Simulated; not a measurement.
# C4H11GaS at 10 levels of theory: results, times and hardware

C4H11GaS has 17 atoms, and is taken here as neutral and with spin multiplicity 1. A run at the CCSD(T)/def2-SVP level (143 basis functions) needed 88 s, on 8 threads of an AMD EPYC (Zen 3). Every run below took under five minutes.

Neighbour distances include: Ga–S 2.22 Å, Ga–C 1.97 to 1.98 Å, C–C 1.52 to 1.53 Å, S–H 1.35 Å. Single points, run with an electronic-structure code. Each run used 8 threads of an AMD EPYC (Zen 3).

| Method | Basis | Energy (hartree) | Dipole (D) | Wall time | Notes |
| --- | --- | --- | --- | --- | --- |
| LDA | def2-TZVPP | −2476.28457 | 1.97 | 17 s | also forces |
| PBE-D4 | def2-TZVPP | −2481.52802 | 1.95 | 21 s | also forces |
| B97M-V | def2-TZVPP | −2481.74278 | 1.95 | 48 s | also forces |
| r²SCAN-D4 | def2-TZVPP | −2482.07459 | 2.03 | 27 s | also forces |
| B3LYP-D4 | def2-TZVPP | −2482.31169 | 2.00 | 37 s | also forces |
| PBE0-D4 | def2-TZVPP | −2481.63127 | 2.05 | 36 s | also forces |
| ωB97M-V | def2-TZVPP | −2481.98151 | 2.03 | 61 s | also forces |
| B2PLYP | def2-TZVPP | −2481.55970 | – | 51 s |  |
| MP2 | def2-TZVPP | −2479.88777 | – | 39 s |  |
| CCSD(T) | def2-SVP (143 functions) | −2479.23684 | – | 88 s |  |

No ratio to PBE-D4/def2-TZVPP is drawn for the higher levels, because of different settings or possibly different loads on the hosts.

The CCSD(T)/def2-SVP run was launched with `dft run input.yaml --threads 8 --pin off --max-ram 18432MiB --backend cpu --events-out ev --progress --plain --runs-dir out`.

Each time is the wall time of a single run on a shared host, where other jobs can slow it. The times of the program are those of a development build of December 2026. Unless noted, its times include a search for a lower state from other starts. The results hold for the settings shown, and need not be converged.
